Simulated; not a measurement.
# Zr2Sn: results and run times by method

The system is a crystal of composition Zr2Sn. A relaxation of cell and atoms at the r²SCAN level (6 atoms, 4×4×4 k mesh) finished in 86 s, on 1 thread of an Arm Neoverse V1.

Starting cell: 6 atoms, space group Pn-3m, edges of 5.250 Å, angles of 90°, 24.12 Å³ per atom. Relaxations of cell and atoms, run with an electronic-structure code. Settings: a 4×4×4 k mesh; no spin polarisation.

| Method | Basis | Relaxed volume (Å³/atom) | Gap (eV) | Wall time | Hardware |
| --- | --- | --- | --- | --- | --- |
| PBE | PAW, 420 eV | 37.95 | none | 40 s | 1 thread, Intel Xeon 6975P-C (Granite Rapids) |
| r²SCAN | PAW, 500 eV | 37.64 | none | 86 s | 1 thread, Arm Neoverse V1 |

No ratio is drawn from the two times, since the runs differ in hardware and settings.

The r²SCAN run was launched with `dft run input.yaml --threads 1 --pin off --max-ram 3072MiB --backend cpu --events-out ev --progress --plain --runs-dir out`.

Times are wall-clock times, each measured once on a shared host, where other jobs can slow it. The program was a development build of December 2026, and later builds may differ in speed. Results belong to these settings; their convergence is not shown here.
